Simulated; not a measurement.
# How long does PBE0 take for GeH4O4?

GeH4O4 has 9 atoms, and is taken here with a charge of −1 and with spin multiplicity 2. A run at the PBE0-D4/def2-TZVPD level (250 basis functions) needed 8.5 s, on 4 threads of an Intel Xeon at 2.7 GHz, building on an earlier run. Every run below took under a minute.

Neighbour distances: Ge–O 1.78 Å, O–H 0.98 Å. Single points, computed with an electronic-structure code. Settings: def2-TZVPD (250 functions); unrestricted; no search from other starts; started from an earlier run. Hardware for each run: 4 threads of an Intel Xeon at 2.7 GHz.

| Method | Energy (hartree) | Wall time |
| --- | --- | --- |
| PBE-D4 | −2379.94465 | 5.0 s |
| r²SCAN-D4 | −2380.40799 | 10 s |
| PBE0-D4 | −2379.98086 | 8.5 s |

No ratio to PBE-D4 is drawn for r²SCAN-D4 or PBE0-D4, because of a start from an earlier run. The highest filled level lies above zero in at least one run, where the extra charge is then held only by the finite basis.

The PBE0-D4 run was launched with `dft run in.yaml --threads 4 --pin off --events-out ev --progress --plain --max-ram 3916MiB`.

Times are wall-clock times, each measured once on a host shared with other jobs, which makes it rough. The times of the program are those of a development build of December 2026. Results belong to these settings; their convergence is not shown here.
